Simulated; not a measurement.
# CoH at 11 levels of theory: results, times and hardware

CoH has 2 atoms, and is taken here as neutral and with spin multiplicity 7, which need not be its ground state. A run at the CCSDTQ/def2-SVP level (36 basis functions) finished in 97 s, on one NVIDIA H100 GPU and 2 threads of an AMD EPYC 7R13 (Zen 3).

Neighbour distances: Co–H 1.63 Å. Single points, run with an electronic-structure code. Settings: unrestricted.

| Method | Basis | Energy (hartree) | Correlation energy (hartree) | Wall time | Hardware | Notes |
| --- | --- | --- | --- | --- | --- | --- |
| PBE | def2-SVP (36 functions) | −1382.60447 | – | 6.0 s | 1 thread, AMD EPYC 7R13 (Zen 3) |  |
| r²SCAN | def2-SVP (36 functions) | −1382.85876 | – | 18 s | 1 thread, AMD EPYC 7R13 (Zen 3) |  |
| HF | def2-SVP (36 functions) | −1381.56111 | – | 2.2 s | 1 thread, AMD EPYC 7R13 (Zen 3) |  |
| B3LYP | def2-SVP (36 functions) | −1382.89767 | – | 7.0 s | 1 thread, AMD EPYC 7R13 (Zen 3) |  |
| PBE0 | def2-SVP (36 functions) | −1382.63873 | – | 6.0 s | 1 thread, AMD EPYC 7R13 (Zen 3) |  |
| ωB97M-V | def2-SVP (36 functions) | −1382.77078 | – | 6.5 s | 1 thread, AMD EPYC 7R13 (Zen 3) |  |
| B2PLYP | def2-SVP (36 functions) | −1382.54925 | – | 4.6 s | 1 thread, AMD EPYC 7R13 (Zen 3) | 9 frozen orbitals |
| RPA@PBE | def2-SVP (36 functions) | −1381.80302 | −0.25821 | 10 s | 1 thread, AMD EPYC 7R13 (Zen 3) | 9 frozen orbitals |
| CCSD(T) | def2-SVP (36 functions) | −1381.70717 | −0.14606 | 13 s | 1 thread, AMD EPYC 7R13 (Zen 3) | 9 frozen orbitals |
| CCSD(T) | def2-TZVPP (78 functions) | −1382.01950 | −0.23529 | 64 s | 1 thread, AMD EPYC 7R13 (Zen 3) | 9 frozen orbitals |
| CCSDT(Q) | def2-SVP (36 functions) | −1381.70762 | −0.14651 | 29 s | 1 thread, AMD EPYC 7R13 (Zen 3) | 9 frozen orbitals |
| CCSDTQ | def2-SVP (36 functions) | −1381.70765 | −0.14654 | 97 s | 1 × NVIDIA H100 + 2 threads, AMD EPYC 7R13 (Zen 3) | 9 frozen orbitals |

No ratio to PBE/def2-SVP is drawn for the higher levels, because of different hardware or settings or searches for a lower state. CCSDTQ/def2-SVP lies 0.48 millihartree below CCSD(T)/def2-SVP. The T1 diagnostic reaches 0.048, so coupled cluster is less dependable here than usual.

The CCSDTQ/def2-SVP run was launched with `dft run in.yaml --threads 2 --pin off --events-out ev --progress --plain --max-ram 23808MiB --backend cuda --devices 0, --max-vram 18GiB`.

Each time is the wall time of a single run on a host shared with other jobs, which makes it rough. Other jobs may have used the GPU too. The times of the program are those of a development build of December 2026. Unless noted, its times include a search for a lower state from other starts. Results belong to these settings; their convergence is not shown here.
